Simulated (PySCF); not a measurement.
# C3H9O2P: results and run times by method

C3H9O2P (SMILES CC[PH](=O)CO) has 15 atoms, and is taken here as neutral and with spin multiplicity 1. A TDDFT calculation at the PBE0/def2-SVPD level (202 basis functions) took 17 s in PySCF, on 1 thread of an AMD EPYC 9R45 (Zen 5). Every run below took under a minute.

Neighbour distances include: P–O 1.47 Å, C–P 1.83 to 1.85 Å, C–O 1.40 Å, C–C 1.52 Å. TDDFT calculations with polarisability, run with PySCF 2.14.0 (with in-house routines). Settings: density fitting. Each one ran with 1 thread of an AMD EPYC 9R45 (Zen 5).
- LDA (STO-3G, 43 functions; 6 singlets and 5 triplets; continuum solvent, acetonitrile): 2.1 s; lowest singlet excitation 7.38 eV, HOMO–LUMO gap 6.80 eV
- PBE0 (def2-SVPD, 202 functions; 6 singlets and 2 triplets): 17 s; lowest singlet excitation 6.63 eV, HOMO–LUMO gap 8.06 eV

No cost ratio is given, since the runs differ in settings.

Each time is the wall time of a single run on a host shared with other jobs, which makes it rough. The results hold for the settings shown, and need not be converged.
